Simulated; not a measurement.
Ge2Te5: results and run times by method

Ge2Te5 has 7 atoms, and is taken here as neutral and with spin multiplicity 1. A run at the RPA@PBE/def2-SVP level (194 basis functions) took 16 s, on 4 threads of an Arm Neoverse V1, building on an earlier run. Every run below took under a minute.

Neighbour distances: Te–Te 2.74 to 2.84 Å, Ge–Te 2.51 to 2.58 Å. Single points, run with an electronic-structure code. Settings: no search from other starts; core potential; started from an earlier run. Hardware for each run: 4 threads of an Arm Neoverse V1.

Method     Basis                      Energy (hartree)  Correlation energy (hartree)  HOMO–LUMO gap (eV)  Dipole (D)  Wall time  Notes
PBE-D4     def2-SVP (194 functions)   −5493.15368       –                             1.23                –           4.4 s
r²SCAN-D4  def2-TZVP (346 functions)  −5494.85547       –                             1.46                0.55        25 s       also forces
HF         def2-TZVP (346 functions)  −5485.90773       –                             7.30                –           25 s
HSE06-D4   def2-TZVP (346 functions)  −5493.89098       –                             1.98                –           30 s
PBE0-D4    def2-SVP (194 functions)   −5493.32006       –                             2.65                –           11 s
PBE-QIDH   def2-TZVP (346 functions)  −5492.38079       –                             –                   –           52 s       38 frozen orbitals
MP2        def2-SVP (194 functions)   −5486.33309       −1.01061                      –                   –           12 s       38 frozen orbitals
RPA@PBE    def2-SVP (194 functions)   −5486.73525       −1.52513                      –                   –           16 s       38 frozen orbitals

No ratio to PBE-D4/def2-SVP is drawn for the higher levels, because of different settings or a start from an earlier run.

The RPA@PBE/def2-SVP run was launched with:
    dft run in.yaml --threads 4 --pin off --events-out ev --progress --plain --max-ram 4787MiB

Each time is the wall time of a single run on a shared host, where other jobs can slow it. The times of the program are those of a development build of December 2026. The results hold for the settings shown, and need not be converged.
